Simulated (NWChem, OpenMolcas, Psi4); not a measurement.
# Timings for C3H5NO: PBE, CCSD and more

C3H5NO (SMILES COCC#N) has 10 atoms, and is taken here as neutral and with spin multiplicity 3, which need not be its ground state. A run at the CCSD/cc-pVDZ level (95 basis functions) needed 3.4 min in Psi4, on 1 thread of an Intel Xeon Platinum 8259CL (Cascade Lake).

Neighbour distances: C–O 1.40 to 1.41 Å, C–N 1.15 Å, C–C 1.46 Å, C–H 1.09 to 1.10 Å. Single points, computed with Psi4 1.11. Settings: cc-pVDZ (95 functions); unrestricted.

| Method | Energy (hartree) | Correlation energy (hartree) | Dipole (D) | Wall time | Hardware | Notes |
| --- | --- | --- | --- | --- | --- | --- |
| PBE | −246.74133 | – | 5.66 | 56 s | 1 thread, Intel Xeon 6975P-C (Granite Rapids) |  |
| TPSS | −247.07845 | – | 5.88 | 2.7 min | 1 thread, Intel Xeon 6975P-C (Granite Rapids) | also forces |
| HF | −245.53773 | – | 9.18 | 11 s | 1 thread, Intel Xeon 6975P-C (Granite Rapids) | also forces |
| BHLYP | −246.85988 | – | 7.90 | 50 s | 1 thread, Intel Xeon 6975P-C (Granite Rapids) | also forces |
| HSE06 | −246.75778 | – | 6.18 | 3.7 min | 1 thread, Intel Xeon Platinum 8259CL (Cascade Lake) | also forces |
| M06-2X | −246.90462 | – | 7.34 | 93 s | 1 thread, Intel Xeon 6975P-C (Granite Rapids) | also forces |
| DSD-PBEP86 | −246.49488 | – | – | 65 s | 1 thread, AMD EPYC 7R13 (Zen 3) | 5 frozen orbitals; density fitting for correlation |
| MP2 | −246.25527 | −0.71754 | – | 12 s | 1 thread, Intel Xeon 6975P-C (Granite Rapids) | 5 frozen orbitals |
| MP3 | −246.28740 | −0.74968 | – | 31 s | 1 thread, AMD EPYC 7R13 (Zen 3) | 5 frozen orbitals |
| CCSD | −246.30781 | −0.77008 | – | 3.4 min | 1 thread, Intel Xeon Platinum 8259CL (Cascade Lake) | 5 frozen orbitals |

At the same numerical settings on the same kind of machine, M06-2X took about 0.57 times as long as TPSS. A ratio under one can come from fewer iterations or a quieter host. No ratio to TPSS is drawn for some of the others, since the runs differ in hardware or settings. MP2 gives 93 % of the correlation energy of CCSD. The T1 diagnostic reaches 0.058, so coupled cluster is less dependable here than usual.

The geometry is the same as above. Single points, computed with OpenMolcas 26.06. Settings: cc-pVDZ (95 functions); unrestricted. Each one ran with 1 thread of an Arm Neoverse V1.

| Method | Energy (hartree) | Dipole (D) |
| --- | --- | --- |
| PBE | −246.74133 | 5.66 |
| r²SCAN | −246.89683 | 4.88 |
| HF | −245.57574 | 3.88 |
| B3LYP | −247.02384 | 5.92 |

The geometry is the same as above. Single points, computed with NWChem 7.3.0. Settings: cc-pVDZ (95 functions); unrestricted. Each one ran with 1 thread of an Intel Xeon 6975P-C (Granite Rapids).

| Method | Energy (hartree) | Dipole (D) | Notes |
| --- | --- | --- | --- |
| M06-L | −246.99867 | 3.18 |  |
| B3LYP | −247.02384 | 5.92 |  |
| B2PLYP | −246.75888 | – | 5 frozen orbitals |

The CCSD run was launched with `psi4 --qcschema c3h5no.json -n 1 --memory 1600MB`.

Times are wall-clock times, each measured once on a shared host, where other jobs can slow it. The results hold for the settings shown, and need not be converged.
